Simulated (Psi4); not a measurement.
SiPH4Cl: results and run times by method

SiPH4Cl (SMILES [PH2+][SiH2]Cl) has 7 atoms, and is taken here with a charge of +1 and with spin multiplicity 4, which need not be its ground state. A run at the CCSD/aug-cc-pVDZ level (117 basis functions) finished in 4.8 min in Psi4, on 1 thread of an Intel Xeon Platinum 8259CL (Cascade Lake). Every run below took under five minutes.

Neighbour distances: Si–Cl 1.96 Å, Si–P 2.42 Å, P–H 1.39 Å, Si–H 1.46 Å. Single points, computed with Psi4 1.11. Settings: unrestricted.

Method  Basis                        Energy (hartree)  Correlation energy (hartree)  Wall time  Hardware                                             Notes
HF      3-21G (47 functions)         −1085.45369       –                             1.0 s      1 thread, AMD EPYC 9R45 (Zen 5)
B3LYP   6-31G* (65 functions)        −1092.90500       –                             17 s       1 thread, AMD EPYC 9R45 (Zen 5)                      Cartesian functions; also forces
HSE06   aug-cc-pVDZ (117 functions)  −1092.56246       –                             2.1 min    1 thread, AMD EPYC 9R45 (Zen 5)                      also forces
CCSD    aug-cc-pVDZ (117 functions)  −1091.39140       −0.40622                      4.8 min    1 thread, Intel Xeon Platinum 8259CL (Cascade Lake)  15 frozen orbitals

No ratio to HF/3-21G is drawn for B3LYP/6-31G*, HSE06/aug-cc-pVDZ or CCSD/aug-cc-pVDZ, since the runs differ in hardware or settings.

The CCSD/aug-cc-pVDZ run was launched with:
    psi4 -n 1 job.dat job.out

Each time is the wall time of a single run on a shared host, where other jobs can slow it. Results belong to these settings; their convergence is not shown here.
